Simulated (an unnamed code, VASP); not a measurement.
# In4Ga12N16 at 2 levels of theory: results, times and hardware

The system is an interface cell of composition In4Ga12N16. A run at the HSE06 level (32 atoms, 3×4×1 k mesh) needed 27 s in the unnamed code, on one NVIDIA GB300 GPU and 8 threads of an Arm Neoverse V2.

Cell: 32 atoms, edges of 5.763, 3.537 and 21.695 Å, angles of 90°. Single point with forces, populations and analysis of states, run with the unnamed code. Settings: plane waves to 420 eV with PAW; a 3×4×1 k mesh; no spin polarisation. HSE06 took 27 s on one NVIDIA GB300 GPU and 8 threads of an Arm Neoverse V2. Result: gap 1.08 eV, largest force 0.092 eV/Å.

Another structure of this composition: 32 atoms, edges of 3.537, 3.537 and 40.786 Å, angles of 90°, 90° and 120°. Single point with forces and stress, run with VASP 6.6.1. Settings: plane waves to 520 eV with PAW (Ga_d, In_d, N); a 6×6×1 k mesh; no spin polarisation. PBEsol result: gap 0.24 eV, largest force 0.022 eV/Å.

The HSE06 run was launched with `dft run in.yaml --threads 8 --pin off --max-ram 118750MiB --runs-dir r --events-out ev --progress --plain --backend cuda --devices 0,`.

Each time is the wall time of a single run on a host shared with other jobs, which makes it rough. Other jobs may have used the GPU too. The times of the unnamed code are those of a development build of December 2026. Gaps lie between the cell's highest filled and lowest empty level on the k mesh. The results hold for the settings shown, and need not be converged.
